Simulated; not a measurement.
C2H6As at 2 levels of theory: results, times and hardware

C2H6As has 9 atoms, and is taken here with a charge of +1 and with spin multiplicity 1. A run at the B2PLYP/def2-mTZVP level (92 basis functions) finished in 2.8 s, on 4 threads of an Arm Neoverse V1.

Neighbour distances: C–As 1.90 to 1.97 Å, As–H 1.53 Å, C–H 1.08 to 1.09 Å. Single points with forces, computed with an electronic-structure code. Settings: def2-mTZVP (92 functions). Each one ran with 4 threads of an Arm Neoverse V1.

Method      Energy (hartree)  Wall time  Notes
revPBE0-D4  −2315.18304       3.2 s
B2PLYP      −2314.86455       2.8 s      11 frozen orbitals

No ratio is drawn from the two times, since the runs differ in settings.

The B2PLYP run was launched with:
    dft run in.yaml --threads 4 --pin off --events-out ev --progress --plain --max-ram 10444MiB

Times are wall-clock times, each measured once on a host shared with other jobs, which makes it rough. The program was a development build of December 2026, and later builds may differ in speed. Unless noted, its times include a search for a lower state from other starts. The results hold for the settings shown, and need not be converged.
